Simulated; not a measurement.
# CHAlNSe: results and run times by method

CHAlNSe (SMILES [C-]#[N+][Al+][SeH]) has 5 atoms, and is taken here with a charge of +1 and with spin multiplicity 1. A run at the r²SCAN-D4/def2-SVP level (83 basis functions) finished in 1.2 s, on 1 thread of an Intel Xeon 6975P-C (Granite Rapids). Every run below took under ten seconds.

Neighbour distances: Al–Se 2.25 Å, Al–N 1.79 Å, C–N 1.18 Å, Se–H 1.47 Å. Single points, computed with an electronic-structure code. Each one ran with 1 thread of an Intel Xeon 6975P-C (Granite Rapids).

| Method | Basis | Energy (hartree) | HOMO–LUMO gap (eV) | Wall time | Notes |
| --- | --- | --- | --- | --- | --- |
| r²SCAN-D4 | def2-SVP (83 functions) | −2736.62844 | 3.56 | 1.2 s | no search from other starts |
| HF | STO-3G (38 functions) | −2704.14595 | – | 0.18 s |  |

No ratio is drawn from the two times, since the runs differ in settings.

The r²SCAN-D4/def2-SVP run was launched with `dft run input.yaml --threads 1 --pin off --max-ram 2610MiB --events-out events.jsonl --progress --plain --runs-dir runs`.

Each time is the wall time of a single run on a shared host, where other jobs can slow it. The times of the program are those of a development build of December 2026. Unless noted, its times include a search for a lower state from other starts. Results belong to these settings; their convergence is not shown here.
